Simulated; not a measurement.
# Li6H7: results and run times by method

Li6H7 has 13 atoms, and is taken here with a charge of −1 and with spin multiplicity 1. A run at the CCSD(T)/def2-TZVPPD level (251 basis functions) took 8.0 min, on 4 threads of an Arm Neoverse V2, building on an earlier run. Every run below took under ten minutes.

Neighbour distances: Li–Li 2.49 to 2.92 Å, Li–H 1.72 to 1.98 Å. Single points, run with an electronic-structure code. Settings: no search from other starts; started from an earlier run. Each one ran with 4 threads of an Arm Neoverse V2.

| Method | Basis | Energy (hartree) | Correlation energy (hartree) | HOMO–LUMO gap (eV) | Wall time | Notes |
| --- | --- | --- | --- | --- | --- | --- |
| BLYP-D4 | def2-TZVPD (165 functions) | −49.39838 | – | 1.44 | 1.9 s |  |
| PBE-D4 | def2-TZVPD (165 functions) | −49.25291 | – | 1.47 | 1.9 s | also forces |
| r²SCAN-D4 | def2-TZVPD (165 functions) | −49.37171 | – | 2.11 | 2.9 s |  |
| PBE0-D4 | def2-TZVPD (165 functions) | −49.28839 | – | 2.88 | 1.9 s |  |
| PBE-QIDH | def2-TZVPD (165 functions) | −49.29082 | – | – | 2.6 s | no frozen orbitals |
| CCSD(T) | def2-TZVPPD (251 functions) | −49.31093 | −0.48862 | – | 8.0 min | no frozen orbitals |

No ratio to PBE-D4/def2-TZVPD is drawn for the higher levels, since the runs differ in settings. The highest filled level lies above zero in at least one run, where the extra charge is then held only by the finite basis.

The CCSD(T)/def2-TZVPPD run was launched with `dft run in.yaml --threads 4 --pin off --events-out ev --progress --plain --max-ram 3916MiB`.

Times are wall-clock times, each measured once on a host shared with other jobs, which makes it rough. The program was a development build of December 2026, and later builds may differ in speed. The results hold for the settings shown, and need not be converged.
